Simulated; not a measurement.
How long does B3LYP take for C4H8O2?

C4H8O2 (SMILES C1COCOC1) has 14 atoms, and is taken here as neutral and with spin multiplicity 3, which need not be its ground state. A run at the B3LYP/6-31G* level (106 basis functions) took 83 s, on 1 thread of an Arm Neoverse V1. Every run below took under five minutes.

Neighbour distances: C–O 1.40 to 1.42 Å, C–C 1.53 Å, C–H 1.09 to 1.10 Å. Single points, run with an electronic-structure code. Settings: unrestricted. Each one ran with 1 thread of an Arm Neoverse V1.

Method  Basis                   Energy (hartree)  Wall time
HF      3-21G (70 functions)    −303.79306        8.7 s
B3LYP   6-31G* (106 functions)  −307.36221        83 s

No cost ratio is given, since the runs differ in settings.

The B3LYP/6-31G* run was launched with:
    dft run input.yaml --threads 1 --pin off --max-ram 3480MiB --events-out events.jsonl --progress --plain --runs-dir runs

Times are wall-clock times, each measured once on a shared host, where other jobs can slow it. The times of the program are those of a development build of December 2026. Unless noted, its times include a search for a lower state from other starts. The results hold for the settings shown, and need not be converged.
